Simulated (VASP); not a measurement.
# What PBE and r²SCAN cost for NbS2F

The system is a crystal of composition NbS2F. A run at the r²SCAN level (8 atoms, 8×6×6 k mesh) finished in 38 min in VASP, with 1 MPI rank on an Intel Xeon.

Cell: 8 atoms, space group Amm2, edges of 4.161, 6.962 and 6.962 Å, angles of 86°, 90° and 90°, 25.15 Å³ per atom. Single points with forces and stress, run with VASP 6.6.1. Settings: an 8×6×6 k mesh; no spin polarisation. Each one ran with 1 MPI rank on an Intel Xeon.

| Method | Basis | Gap (eV) | Pressure (GPa) | Largest force (eV/Å) | Wall time |
| --- | --- | --- | --- | --- | --- |
| PBE | PAW (F, Nb_sv, S), 600 eV | 0.09 | −0.2 | 0.093 | 9.6 min |
| r²SCAN | PAW (F, Nb_sv, S), 660 eV | 0.23 | −1.4 | 0.209 | 38 min |

No ratio is drawn from the two times, since the runs differ in settings. The time of r²SCAN includes a first step with PBE, which took 10 min.

Each step of the r²SCAN run was launched with `mpirun -np 1 vasp_std > vasp.out`.

Each time is the wall time of a single run on a host shared with other jobs, which makes it rough. Gaps are read on the k mesh, which can miss the band edges. Results belong to these settings; their convergence is not shown here.
